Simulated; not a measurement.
# How long does r²SCAN take for CHPSe?

CHPSe (SMILES C#P=[Se]) has 4 atoms, and is taken here as neutral and with spin multiplicity 1. A run at the r²SCAN-D4/def2-SVP level (69 basis functions) finished in 1.7 s, on 1 thread of an Intel Xeon Platinum 8175M (Skylake). Every run below took under ten seconds.

Neighbour distances: P–Se 2.09 Å, C–P 1.60 Å, C–H 1.06 Å. Single points, run with an electronic-structure code. Each run used 1 thread of an Intel Xeon Platinum 8175M (Skylake).

| Method | Basis | Energy (hartree) | Wall time | Notes |
| --- | --- | --- | --- | --- |
| r²SCAN-D4 | def2-SVP (69 functions) | −2781.03395 | 1.7 s | no search from other starts |
| HF | STO-3G (33 functions) | −2748.26794 | 0.38 s |  |

No cost ratio is given, since the runs differ in settings.

The r²SCAN-D4/def2-SVP run was launched with `dft run input.yaml --threads 1 --pin off --max-ram 2610MiB --events-out events.jsonl --progress --plain --runs-dir runs`.

Each time is the wall time of a single run on a host shared with other jobs, which makes it rough. The times of the program are those of a development build of December 2026. Unless noted, its times include a search for a lower state from other starts. The results hold for the settings shown, and need not be converged.
